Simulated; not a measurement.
What HF and r²SCAN cost for Si2NH8S

Si2NH8S has 12 atoms, and is taken here with a charge of +1 and with spin multiplicity 1. A run at the r²SCAN-D4/def2-SVP level (108 basis functions) took 1.8 s, on 2 threads of an Arm Neoverse V2. Every run below took under ten seconds.

Neighbour distances: Si–S 2.02 to 2.41 Å, Si–N 2.24 Å, Si–H 1.44 to 1.49 Å, N–H 1.02 Å. Single points, computed with an electronic-structure code. Hardware for each run: 2 threads of an Arm Neoverse V2.

Method     Basis                     Energy (hartree)  Wall time  Notes
r²SCAN-D4  def2-SVP (108 functions)  −1036.01379       1.8 s      no search from other starts
HF         STO-3G (40 functions)     −1022.57942       0.14 s

No cost ratio is given, since the runs differ in settings.

The r²SCAN-D4/def2-SVP run was launched with:
    dft run input.yaml --threads 2 --pin off --max-ram 4350MiB --events-out events.jsonl --progress --plain --runs-dir runs

Times are wall-clock times, each measured once on a shared host, where other jobs can slow it. The program was a development build of December 2026, and later builds may differ in speed. Unless noted, its times include a search for a lower state from other starts. Results belong to these settings; their convergence is not shown here.
